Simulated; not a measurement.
# The cost of calculations on AgP3

The system is a crystal of composition AgP3. A run at the r²SCAN level (8 atoms, 8×8×8 k mesh) finished in 47 s, on 1 thread of an Intel Xeon Platinum 8488C (Sapphire Rapids).

Cell: 8 atoms, space group I-42d, edges of 6.425 Å, angles of 128.2°, 128.2° and 76.3°, 19.92 Å³ per atom. Single points with forces and stress, run with an electronic-structure code. Settings: an 8×8×8 k mesh; no spin polarisation. Hardware for each run: 1 thread of an Intel Xeon Platinum 8488C (Sapphire Rapids).
- PBE (plane waves to 420 eV with PAW; also bands on a path, DOS, Bader charges, populations and fields on a grid): 3.8 min; gap 0.66 eV, pressure 0.0 GPa, largest force 0.004 eV/Å
- r²SCAN (plane waves to 500 eV with PAW): 47 s; gap 0.83 eV, pressure −1.8 GPa, largest force 0.135 eV/Å

No cost ratio is given, since the runs differ in settings.

The r²SCAN run was launched with `dft run input.yaml --threads 1 --pin off --max-ram 2560MiB --backend cpu --events-out ev --progress --plain --runs-dir out`.

Each time is the wall time of a single run on a shared host, where other jobs can slow it. The times of the program are those of a development build of December 2026. Gaps are read on the k mesh, which can miss the band edges. Results belong to these settings; their convergence is not shown here.
